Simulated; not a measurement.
# How long does HSE06 take for Al48SiN47?

The system is a supercell of composition Al48SiN47 with a charge of +1 per cell. A run at the HSE06 level (96 atoms, 1×1×1 shifted k mesh) needed 23 s, on one NVIDIA GB300 GPU and 8 threads of an Arm Neoverse V2. Every run below took under a minute.

Cell: 96 atoms, edges of 9.341, 10.787 and 9.967 Å, angles of 90°, 10.46 Å³ per atom. Single point with forces, populations and analysis of states, run with an electronic-structure code. Settings: plane waves to 420 eV with PAW; a 1×1×1 shifted k mesh; no spin polarisation; symmetry off. HSE06 took 23 s on one NVIDIA GB300 GPU and 8 threads of an Arm Neoverse V2. Result: gap 1.68 eV, largest force 0.178 eV/Å.

Starting cell: 96 atoms, edges of 9.341, 10.787 and 9.967 Å, angles of 90°, 10.46 Å³ per atom. Its atoms' positions may differ from those above. Relaxation of the atoms, run with an electronic-structure code. Further output: populations. Settings: plane waves to 420 eV with PAW; a 1×1×1 shifted k mesh; no spin polarisation; symmetry off. PBEsol took 21 s on one NVIDIA GB300 GPU and 8 threads of an Arm Neoverse V2. Result: gap 0.77 eV.

The HSE06 run was launched with `dft run in.yaml --threads 8 --pin off --max-ram 118750MiB --runs-dir r --events-out ev --progress --plain --backend cuda --devices 0,`.

Times are wall-clock times, each measured once on a shared host, where other jobs can slow it. Other jobs may have used the GPU too. The program was a development build of December 2026, and later builds may differ in speed. Gaps lie between the cell's highest filled and lowest empty level on the k mesh. The results hold for the settings shown, and need not be converged.
